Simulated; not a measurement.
# Timings for InSn2: PBE, PBE0 and more

InSn2 has 3 atoms, and is taken here with a charge of −1 and with spin multiplicity 3, which need not be its ground state. A run at the PBE0-D4/def2-TZVPD level (168 basis functions) finished in 14 s, on 4 threads of an Arm Neoverse N1.

Neighbour distances: Sn–Sn 2.73 Å, In–Sn 2.90 to 3.42 Å. Single points, run with an electronic-structure code. Settings: def2-TZVPD (168 functions); unrestricted; no search from other starts; core potential. Each one ran with 4 threads of an Arm Neoverse N1.
- PBE-D4 (started from an earlier run): 6.5 s; energy −618.85586 hartree
- r²SCAN-D4 (started from an earlier run): 13 s; energy −619.07627 hartree
- PBE0-D4: 14 s; energy −618.85935 hartree

No ratio to PBE-D4 is drawn for r²SCAN-D4 or PBE0-D4, because of different settings or a start from an earlier run. The highest filled level lies above zero in at least one run, where the extra charge is then held only by the finite basis.

The PBE0-D4 run was launched with `dft run in.yaml --threads 4 --pin off --events-out ev --progress --plain --max-ram 3916MiB`.

Times are wall-clock times, each measured once on a host shared with other jobs, which makes it rough. The times of the program are those of a development build of December 2026. The results hold for the settings shown, and need not be converged.
